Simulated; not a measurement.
# How long does HSE06 take for Ga5Al3Sb8?

The system is a periodic cell of composition Ga5Al3Sb8. A run at the HSE06 level (64 atoms, 1×1×1 k mesh) finished in 36 s, on one NVIDIA GB200 GPU and 8 threads of an Arm Neoverse V2.

Cell: 64 atoms, space group P1, edges of 12.255 Å, angles of 90°, 28.76 Å³ per atom. Single point with forces, populations and analysis of states, run with an electronic-structure code. Settings: plane waves to 420 eV with PAW; a 1×1×1 k mesh; no spin polarisation. HSE06 took 36 s on one NVIDIA GB200 GPU and 8 threads of an Arm Neoverse V2. Result: gap 1.15 eV, largest force 0.080 eV/Å.

Starting cell: 64 atoms, space group P1, edges of 12.260 Å, angles of 90°, 28.79 Å³ per atom. Relaxation of the atoms and part of the cell, computed with an electronic-structure code. Further output: populations. Settings: plane waves to 420 eV with PAW; a 1×1×1 shifted k mesh; no spin polarisation; symmetry off. PBEsol took 5.8 s on one NVIDIA GB200 GPU and 8 threads of an Arm Neoverse V2. Result: relaxed volume 28.76 Å³/atom, gap 0.96 eV.

The HSE06 run was launched with `dft run in.yaml --threads 8 --pin off --max-ram 118750MiB --runs-dir r --events-out ev --progress --plain --backend cuda --devices 0, --max-vram 170GiB`.

Each time is the wall time of a single run on a shared host, where other jobs can slow it. Other jobs may have used the GPU too. The program was a development build of December 2026, and later builds may differ in speed. Gaps are read on the k mesh, which can miss the band edges. Results belong to these settings; their convergence is not shown here.
